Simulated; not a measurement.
C8H6BF3Se at 2 levels of theory: results, times and hardware

C8H6BF3Se (SMILES CC#CB1C=CC=C(C(F)(F)F)[Se]1) has 19 atoms, and is taken here as neutral and with spin multiplicity 3, which need not be its ground state. A run at the PBE0/def2-SVPD level (338 basis functions) needed 41 s, on 8 threads of an Arm Neoverse V1.

Neighbour distances include: C–Se 1.87 Å, B–Se 1.95 Å, C–F 1.34 Å, C–C 1.23 to 1.51 Å. Single point, run with an electronic-structure code. Settings: def2-SVPD (338 functions); unrestricted. PBE0 took 41 s on 8 threads of an Arm Neoverse V1. Result: energy −3032.58806 hartree.

Another geometry was used too. Neighbour distances include: C–Se 1.86 Å, B–Se 1.93 Å, C–F 1.34 to 1.35 Å, C–C 1.21 to 1.50 Å. Single point, run with an electronic-structure code. Settings: def2-SVP (230 functions); unrestricted; no search from other starts. r²SCAN-D4 took 7.8 s on 8 threads of an Arm Neoverse V1. Result: energy −3033.19679 hartree.

The PBE0/def2-SVPD run was launched with:
    dft run input.yaml --threads 8 --pin off --max-ram 13920MiB --events-out events.jsonl --progress --plain --runs-dir runs

Times are wall-clock times, each measured once on a host shared with other jobs, which makes it rough. The program was a development build of December 2026, and later builds may differ in speed. Unless noted, its times include a search for a lower state from other starts. Results belong to these settings; their convergence is not shown here.
